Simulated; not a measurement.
# What PBE and CCSD(T) cost for Si2H6Cl2

Si2H6Cl2 has 10 atoms, and is taken here as neutral and with spin multiplicity 1. A run at the CCSD(T)/def2-TZVPP level (252 basis functions) finished in 2.7 min, on 4 threads of an Arm Neoverse N1. Every run below took under five minutes.

Neighbour distances: Si–Cl 2.07 Å, Si–Si 2.34 Å, Cl–H 1.28 Å, Si–H 1.48 to 1.49 Å. No bond of normal length joins Si2H5Cl and HCl, which come within 2.36 Å. The geometry need not be a minimum. Single points, computed with an electronic-structure code. Hardware for each run: 4 threads of an Arm Neoverse N1.

| Method | Basis | Energy (hartree) | Correlation energy (hartree) | HOMO–LUMO gap (eV) | Wall time | Notes |
| --- | --- | --- | --- | --- | --- | --- |
| LDA | def2-TZVPP (252 functions) | −1497.72021 | – | – | 1.9 s |  |
| PBE-D4 | def2-TZVPP (252 functions) | −1502.39786 | – | – | 3.1 s |  |
| B97M-V | def2-TZVPP (252 functions) | −1502.69578 | – | – | 14 s |  |
| r²SCAN-D4 | def2-TZVPP (252 functions) | −1502.96460 | – | – | 7.0 s |  |
| HF | STO-3G (42 functions) | −1483.89217 | – | – | 0.20 s |  |
| B3LYP-D4 | def2-TZVPP (252 functions) | −1503.17461 | – | – | 4.7 s |  |
| PBE0-D4 | def2-TZVPP (252 functions) | −1502.53544 | – | 7.70 | 6.0 s |  |
| ωB97M-V | def2-TZVPP (252 functions) | −1502.97164 | – | – | 14 s |  |
| B2PLYP | def2-TZVPP (252 functions) | −1502.57112 | – | – | 8.0 s | 20 frozen orbitals |
| MP2 | def2-QZVPP (460 functions) | −1501.20568 | −0.71012 | – | 28 s | 20 frozen orbitals |
| RPA@PBE | def2-TZVPP (252 functions) | −1501.57225 | −1.17842 | – | 7.0 s | 20 frozen orbitals |
| CCSD(T) | def2-TZVPP (252 functions) | −1501.20718 | −0.75539 | – | 2.7 min | 20 frozen orbitals |

At the same numerical settings on the same kind of machine, B2PLYP/def2-TZVPP took about 2.6 times as long as PBE-D4/def2-TZVPP, RPA@PBE/def2-TZVPP about 2.3 times and CCSD(T)/def2-TZVPP about 52 times. No ratio to PBE-D4/def2-TZVPP is drawn for MP2/def2-QZVPP, since the runs differ in settings.

The CCSD(T)/def2-TZVPP run was launched with `dft run in.yaml --threads 4 --pin off --events-out ev --progress --plain --max-ram 9574MiB`.

Times are wall-clock times, each measured once on a host shared with other jobs, which makes it rough. The program was a development build of December 2026, and later builds may differ in speed. Unless noted, its times include a search for a lower state from other starts. Results belong to these settings; their convergence is not shown here.
